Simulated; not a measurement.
# What PBEsol and HSE06 cost for SiO2

The system is a periodic cell of composition SiO2. A run at the HSE06 level (72 atoms, 1×1×1 shifted k mesh) finished in 20 s, on one NVIDIA GB300 GPU and 8 threads of an Arm Neoverse V2. Every run below took under a minute.

Cell: 72 atoms, space group P1, edges of 9.902, 9.902 and 10.886 Å, angles of 90°, 90° and 120°, 12.84 Å³ per atom. Single points with forces, populations and analysis of states, computed with an electronic-structure code. Settings: plane waves to 420 eV with PAW; a 1×1×1 shifted k mesh; no spin polarisation; symmetry off. Each one ran with one NVIDIA GB300 GPU and 8 threads of an Arm Neoverse V2.
- PBEsol (also stress): 3.6 s; gap 2.35 eV, largest force 38.177 eV/Å
- HSE06: 20 s; gap 4.09 eV, largest force 38.447 eV/Å

No cost ratio is given, since the runs differ in settings. From PBEsol to HSE06 the gap goes from 2.35 to 4.09 eV. The forces show that the atoms are well away from equilibrium.

Times are wall-clock times, each measured once on a shared host, where other jobs can slow it. Other jobs may have used the GPU too. The program was a development build of December 2026, and later builds may differ in speed. Gaps are read on the k mesh, which can miss the band edges. The 1×1×1 mesh is coarse, and a denser one would cost more. The results hold for the settings shown, and need not be converged.
